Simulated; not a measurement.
# C4H10Br2Cl2Ga2 at 11 levels of theory: results, times and hardware

C4H10Br2Cl2Ga2 (SMILES C[CH2][Ga-]1([Cl])[Br+][Ga-]([Cl])([CH2]C)[Br+]1) has 20 atoms, and is taken here as neutral and with spin multiplicity 1. A run at the CCSD(T)/def2-TZVPP level (540 basis functions) needed 1.9 min, on one NVIDIA H100 GPU and 11 threads of an AMD EPYC 7R13 (Zen 3). Every run below took under five minutes.

Neighbour distances include: Ga–Br 2.50 Å, Ga–Cl 2.15 Å, Ga–C 1.96 Å, C–C 1.52 Å. Single points, computed with an electronic-structure code. Hardware for each run: one NVIDIA H100 GPU and 11 threads of an AMD EPYC 7R13 (Zen 3).

| Method | Basis | Energy (hartree) | Correlation energy (hartree) | HOMO–LUMO gap (eV) | Dipole (D) | Wall time | Notes |
| --- | --- | --- | --- | --- | --- | --- | --- |
| LDA | def2-TZVPP (540 functions) | −10059.59148 | – | 4.88 | – | 1.8 s |  |
| BLYP-D4 | def2-TZVPP (540 functions) | −10077.35705 | – | 4.96 | – | 2.1 s |  |
| B97M-V | def2-TZVPP (540 functions) | −10075.33995 | – | 5.63 | – | 3.0 s |  |
| r²SCAN-D4 | def2-TZVPP (540 functions) | −10077.03936 | – | 5.50 | 4.52 | 2.6 s | also forces |
| HSE06-D4 | def2-TZVPP (540 functions) | −10075.64327 | – | 6.34 | – | 2.6 s |  |
| PBE0-D4 | def2-TZVPP (540 functions) | −10075.66154 | – | 7.10 | – | 2.3 s |  |
| r²SCAN0-D4 | def2-TZVPP (540 functions) | −10076.97095 | – | 7.42 | – | 2.4 s |  |
| PBE-QIDH | def2-TZVPP (540 functions) | −10074.17103 | – | – | – | 3.5 s | 50 frozen orbitals |
| MP2 | def2-QZVPP (1024 functions) | −10071.51245 | −3.31099 | – | – | 9.0 s | 50 frozen orbitals |
| RPA@PBE | def2-TZVPP (540 functions) | −10071.13785 | −3.30138 | – | – | 3.4 s | 50 frozen orbitals |
| CCSD(T) | def2-TZVPP (540 functions) | −10070.24390 | −2.25249 | – | – | 1.9 min | 50 frozen orbitals |

No ratio to LDA/def2-TZVPP is drawn for the higher levels, because of different settings or a GPU on a shared host.

The CCSD(T)/def2-TZVPP run was launched with `dft run in.yaml --threads 11 --pin off --events-out ev --progress --plain --max-ram 166912MiB --backend cuda --devices 0, --max-vram 75GiB`.

Times are wall-clock times, each measured once on a host shared with other jobs, which makes it rough. The program was a development build of December 2026, and later builds may differ in speed. Unless noted, its times include a search for a lower state from other starts. The results hold for the settings shown, and need not be converged.
